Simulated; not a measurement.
# C12H18NiO4: results and run times by method

C12H18NiO4 has 35 atoms, and is taken here with a charge of −1 and with spin multiplicity 4, which need not be its ground state. A run at the PBE0-D4/def2-TZVP level (649 basis functions) took 8.5 s, on one NVIDIA H100 GPU and 2 threads of an AMD EPYC 7R13 (Zen 3).

Neighbour distances: Ni–O 1.91 Å, C–O 1.28 Å, C–C 1.42 to 1.52 Å, C–H 1.10 to 1.11 Å. Single points, run with an electronic-structure code. Settings: def2-TZVP (649 functions); unrestricted; no search from other starts; density fitting. Each run used one NVIDIA H100 GPU and 2 threads of an AMD EPYC 7R13 (Zen 3).
- PBE-D4 (started from an earlier run): 4.5 s; energy −2276.61852 hartree
- r²SCAN-D4 (started from an earlier run): 12 s; energy −2277.33371 hartree
- PBE0-D4: 8.5 s; energy −2276.63864 hartree

No ratio to PBE-D4 is drawn for r²SCAN-D4 or PBE0-D4, because of different settings or a start from an earlier run. The highest filled level lies above zero in at least one run, where the extra charge is then held only by the finite basis.

The PBE0-D4 run was launched with `dft run in.yaml --threads 2 --pin off --events-out ev --progress --plain --max-ram 31744MiB --backend cuda --devices 0, --max-vram 18GiB`.

Times are wall-clock times, each measured once on a shared host, where other jobs can slow it. Other jobs may have used the GPU too. The times of the program are those of a development build of December 2026. Results belong to these settings; their convergence is not shown here.
